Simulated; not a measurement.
CH5FGeOSe: results and run times by method

CH5FGeOSe (SMILES C[O][GeH]([F])[SeH]) has 10 atoms, and is taken here as neutral and with spin multiplicity 1. A run at the CCSD(T)/def2-TZVPP level (259 basis functions) finished in 12 s, on one NVIDIA H100 GPU and 2 threads of an AMD EPYC 7R13 (Zen 3).

Neighbour distances include: Ge–Se 2.34 Å, Ge–F 1.74 Å, Ge–O 1.75 Å, C–O 1.41 Å. Single points, computed with an electronic-structure code.

Method     Basis                       Energy (hartree)  Correlation energy (hartree)  HOMO–LUMO gap (eV)  Dipole (D)  Wall time  Hardware                                            Notes
PBE-D4     def2-TZVPP (259 functions)  −4694.01297       –                             4.80                1.01        4.6 s      2 threads, AMD EPYC 7R13 (Zen 3)                    also forces
r²SCAN-D4  def2-TZVPP (259 functions)  −4694.79466       –                             5.34                1.02        8.0 s      2 threads, AMD EPYC 7R13 (Zen 3)                    also forces
B3LYP-D4   def2-TZVPP (259 functions)  −4695.01121       –                             6.38                1.11        11 s       2 threads, AMD EPYC 7R13 (Zen 3)                    also forces
PBE0-D4    def2-TZVPP (259 functions)  −4694.14856       –                             6.93                –           6.5 s      2 threads, AMD EPYC 7R13 (Zen 3)
ωB97M-V    def2-TZVPP (259 functions)  −4694.59013       –                             11.07               1.07        23 s       2 threads, AMD EPYC 7R13 (Zen 3)                    also forces
B2PLYP     def2-TZVPP (259 functions)  −4694.02897       –                             –                   –           11 s       2 threads, AMD EPYC 7R13 (Zen 3)                    21 frozen orbitals
MP2        def2-QZVPP (499 functions)  −4692.38004       −1.80934                      –                   –           9.0 s      1 × NVIDIA H100 + 2 threads, AMD EPYC 7R13 (Zen 3)  21 frozen orbitals
CCSD(T)    def2-TZVPP (259 functions)  −4691.72198       −1.25127                      –                   –           12 s       1 × NVIDIA H100 + 2 threads, AMD EPYC 7R13 (Zen 3)  21 frozen orbitals

At the same numerical settings on the same kind of machine, r²SCAN-D4/def2-TZVPP took about 1.8 times as long as PBE-D4/def2-TZVPP, and ωB97M-V/def2-TZVPP about 4.9 times. No ratio to PBE-D4/def2-TZVPP is drawn for some of the others, since the runs differ in hardware or settings.

Neighbour distances at the start include: Ge–Se 2.33 Å, Ge–F 1.78 Å, Ge–O 1.73 Å, C–O 1.41 Å. Geometry optimisation, run with an electronic-structure code. Settings: def2-TZVP (219 functions). PBE0-D4 took 1.9 min on one NVIDIA H100 GPU and 2 threads of an AMD EPYC 7R13 (Zen 3). Result: energy −4694.14679 hartree, dipole 1.07 D.

The CCSD(T)/def2-TZVPP run was launched with:
    dft run in.yaml --threads 2 --pin off --events-out ev --progress --plain --max-ram 22528MiB --backend cuda --devices 0, --max-vram 18GiB

Each time is the wall time of a single run on a host shared with other jobs, which makes it rough. Other jobs may have used the GPU too. The program was a development build of December 2026, and later builds may differ in speed. Unless noted, its times include a search for a lower state from other starts. Results belong to these settings; their convergence is not shown here.
